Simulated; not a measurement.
# In4Se6: results and run times by method

In4Se6 has 10 atoms, and is taken here as neutral and with spin multiplicity 1. A run at the PBE0-D4/def2-SVP level (296 basis functions) finished in 33 s, on 4 threads of an Arm Neoverse V2, building on an earlier run. Every run below took under a minute.

Neighbour distances: In–Se 2.52 to 3.25 Å, Se–Se 2.39 to 2.42 Å. Single points, run with an electronic-structure code. Settings: def2-SVP (296 functions); no search from other starts; core potential; started from an earlier run. Each run used 4 threads of an Arm Neoverse V2.
- PBE-D4 (also forces): 14 s; energy −15166.42947 hartree, HOMO–LUMO gap 1.46 eV, dipole 1.69 D
- r²SCAN-D4: 28 s; energy −15168.78359 hartree, HOMO–LUMO gap 1.68 eV
- PBE0-D4: 33 s; energy −15166.85241 hartree, HOMO–LUMO gap 2.97 eV

No ratio to PBE-D4 is drawn for r²SCAN-D4 or PBE0-D4, since the runs differ in settings.

The PBE0-D4 run was launched with `dft run in.yaml --threads 4 --pin off --events-out ev --progress --plain --max-ram 6963MiB`.

Each time is the wall time of a single run on a host shared with other jobs, which makes it rough. The times of the program are those of a development build of December 2026. The results hold for the settings shown, and need not be converged.
